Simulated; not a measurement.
# Timings for NbHgN2H: PBE and r²SCAN

The system is a crystal of composition NbHgN2H. A run at the r²SCAN level (5 atoms, 12×12×4 k mesh) needed 7.7 s, on 1 thread of an AMD EPYC 9R45 (Zen 5).

Cell: 5 atoms, space group P3m1, edges of 3.091, 3.091 and 8.913 Å, angles of 90°, 90° and 120°, 14.75 Å³ per atom. Single points with forces and stress, run with an electronic-structure code. Settings: a 12×12×4 k mesh; no spin polarisation. Each one ran with 1 thread of an AMD EPYC 9R45 (Zen 5).
- PBE (plane waves to 420 eV with PAW; also bands on a path, DOS, Bader charges, populations and fields on a grid): 38 s; no gap, pressure 0.0 GPa, largest force 0.003 eV/Å
- r²SCAN (plane waves to 500 eV with PAW): 7.7 s; no gap, pressure −2.3 GPa, largest force 0.275 eV/Å

No cost ratio is given, since the runs differ in settings.

The r²SCAN run was launched with `dft run input.yaml --threads 1 --pin off --max-ram 2560MiB --backend cpu --events-out ev --progress --plain --runs-dir out`.

Each time is the wall time of a single run on a shared host, where other jobs can slow it. The program was a development build of December 2026, and later builds may differ in speed. The results hold for the settings shown, and need not be converged.
